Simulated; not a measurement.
# AlAsH: results and run times by method

AlAsH has 3 atoms, and is taken here as neutral and with spin multiplicity 4, which need not be its ground state. A run at the CCSDT(Q)/cc-pVDZ level (50 basis functions) took 7.5 s, on 1 thread of an Intel Xeon 6975P-C (Granite Rapids). Every run below took under a minute.

Neighbour distances: Al–As 2.49 Å, Al–H 1.62 Å. Single points, computed with an electronic-structure code.

| Method | Basis | Energy (hartree) | Correlation energy (hartree) | Wall time | Hardware | Notes |
| --- | --- | --- | --- | --- | --- | --- |
| PBE | cc-pVDZ (50 functions) | −2478.31898 | – | 1.9 s | 1 thread, Intel Xeon 6975P-C (Granite Rapids) | unrestricted |
| r²SCAN | cc-pVDZ (50 functions) | −2478.75752 | – | 1.9 s | 1 thread, Intel Xeon 6975P-C (Granite Rapids) | unrestricted |
| HF | cc-pVDZ (50 functions) | −2476.64112 | – | 0.87 s | 1 thread, Intel Xeon 6975P-C (Granite Rapids) | unrestricted |
| B3LYP | cc-pVDZ (50 functions) | −2478.85744 | – | 1.4 s | 1 thread, Intel Xeon 6975P-C (Granite Rapids) | unrestricted |
| PBE0 | cc-pVDZ (50 functions) | −2478.41101 | – | 1.4 s | 1 thread, Intel Xeon 6975P-C (Granite Rapids) | unrestricted |
| ωB97M-V | cc-pVDZ (50 functions) | −2478.65026 | – | 5.0 s | 1 thread, Intel Xeon 6975P-C (Granite Rapids) | unrestricted |
| B2PLYP | cc-pVDZ (50 functions) | −2478.25425 | – | 1.6 s | 1 thread, Intel Xeon 6975P-C (Granite Rapids) | 19 frozen orbitals; unrestricted |
| MP2 | cc-pVDZ (50 functions) | −2476.75124 | −0.11012 | 2.5 s | 1 thread, Intel Xeon 6975P-C (Granite Rapids) | 19 frozen orbitals; unrestricted; also forces |
| RPA@PBE | cc-pVDZ (50 functions) | −2476.86263 | −0.24579 | 2.9 s | 1 thread, Intel Xeon 6975P-C (Granite Rapids) | 19 frozen orbitals; unrestricted |
| CCSD(T) | cc-pVDZ (50 functions) | −2476.81497 | −0.17386 | 10 s | 1 thread, Intel Xeon 6975P-C (Granite Rapids) | no frozen orbitals; unrestricted |
| CCSD(T) | def2-TZVPP (104 functions) | −2476.85455 | −0.18420 | 4.4 s | 1 × NVIDIA H100 + 2 threads, AMD EPYC 7R13 (Zen 3) | 19 frozen orbitals; restricted open-shell |
| CCSDT(Q) | cc-pVDZ (50 functions) | −2476.78637 | −0.14526 | 7.5 s | 1 thread, Intel Xeon 6975P-C (Granite Rapids) | 19 frozen orbitals; unrestricted |

No ratio to PBE/cc-pVDZ is drawn for the higher levels, because of different hardware or settings or searches for a lower state.

Another geometry was used too. Neighbour distances: Al–As 2.50 Å, Al–H 1.63 Å. The geometry need not be a minimum. Single points, run with an electronic-structure code. Settings: cc-pVDZ (50 functions). Each run used 1 thread of an Intel Xeon 6975P-C (Granite Rapids).

| Method | Energy (hartree) | Wall time | Notes |
| --- | --- | --- | --- |
| PBE | −2478.31921 | 1.9 s | unrestricted |
| MRCISD+Q(3,7) | −2476.78534 | 5.5 s | frozen core; restricted open-shell; no search from other starts |

No cost ratio is given, since the runs differ in settings.

The CCSDT(Q)/cc-pVDZ run was launched with `dft run in.yaml --threads 1 --pin off --events-out ev --progress --plain --max-ram 2393MiB`.

Times are wall-clock times, each measured once on a host shared with other jobs, which makes it rough. Other jobs may have used the GPU too. The times of the program are those of a development build of December 2026. Unless noted, its times include a search for a lower state from other starts. The results hold for the settings shown, and need not be converged.
